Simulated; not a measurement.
The cost of calculations on C2H5FOSi

C2H5FOSi (SMILES FC1OC1[SiH3]) has 10 atoms, and is taken here as neutral and with spin multiplicity 1. A run at the CCSD(T)/def2-TZVPP level (236 basis functions) finished in 91 s, on 4 threads of an Arm Neoverse V2.

Neighbour distances include: Si–C 1.88 Å, C–F 1.35 Å, C–O 1.37 to 1.46 Å, C–C 1.46 Å. Single points, run with an electronic-structure code. Each one ran with 4 threads of an Arm Neoverse V2.

Method     Basis                       Energy (hartree)  Correlation energy (hartree)  HOMO–LUMO gap (eV)  Dipole (D)  Wall time  Notes
PBE-D4     def2-TZVPP (236 functions)  −543.42131        –                             6.49                1.86        1.8 s      also forces
r²SCAN-D4  def2-TZVPP (236 functions)  −543.69132        –                             7.16                1.95        3.4 s      also forces
B3LYP-D4   def2-TZVPP (236 functions)  −543.87545        –                             8.52                2.03        2.9 s      also forces
PBE0-D4    def2-TZVPP (236 functions)  −543.45478        –                             9.02                –           1.9 s
ωB97X-V    def2-TZVPP (236 functions)  −543.71680        –                             13.41               –           5.5 s
B2PLYP     def2-TZVPP (236 functions)  −543.54527        –                             –                   –           3.5 s      9 frozen orbitals
MP2        def2-QZVPP (448 functions)  −542.96715        −1.00641                      –                   –           14 s       9 frozen orbitals
CCSD(T)    def2-TZVPP (236 functions)  −542.94349        −1.00299                      –                   –           91 s       9 frozen orbitals

On like hardware and at like settings, r²SCAN-D4/def2-TZVPP took about 1.9 times as long as PBE-D4/def2-TZVPP, and B3LYP-D4/def2-TZVPP about 1.7 times. No ratio to PBE-D4/def2-TZVPP is drawn for the other higher levels, since the runs differ in settings.

The CCSD(T)/def2-TZVPP run was launched with:
    dft run in.yaml --threads 4 --pin off --events-out ev --progress --plain --max-ram 10444MiB

Each time is the wall time of a single run on a shared host, where other jobs can slow it. The program was a development build of December 2026, and later builds may differ in speed. Unless noted, its times include a search for a lower state from other starts. The results hold for the settings shown, and need not be converged.
